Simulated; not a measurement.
# CH2Ge2: results and run times by method

CH2Ge2 (SMILES [Ge]#[C][GeH2+]) has 5 atoms, and is taken here with a charge of +1 and with spin multiplicity 2. A run at the r²SCAN-D4/def2-SVP level (88 basis functions) took 6.3 s, on 1 thread of an Arm Neoverse V2.

Neighbour distances: Ge–C 1.84 to 1.85 Å, Ge–H 1.52 Å. Single points, computed with an electronic-structure code. Settings: unrestricted. Hardware for each run: 1 thread of an Arm Neoverse V2.

| Method | Basis | Energy (hartree) | Wall time | Notes |
| --- | --- | --- | --- | --- |
| r²SCAN-D4 | def2-SVP (88 functions) | −4192.32821 | 6.3 s | no search from other starts |
| HF | STO-3G (43 functions) | −4141.78067 | 4.2 s |  |

No cost ratio is given, since the runs differ in settings. ⟨S²⟩ of the unrestricted determinant reaches 1.24, against 0.75 for a pure spin state.

The r²SCAN-D4/def2-SVP run was launched with `dft run input.yaml --threads 1 --pin off --max-ram 2610MiB --events-out events.jsonl --progress --plain --runs-dir runs`.

Each time is the wall time of a single run on a shared host, where other jobs can slow it. The program was a development build of December 2026, and later builds may differ in speed. Unless noted, its times include a search for a lower state from other starts. Results belong to these settings; their convergence is not shown here.
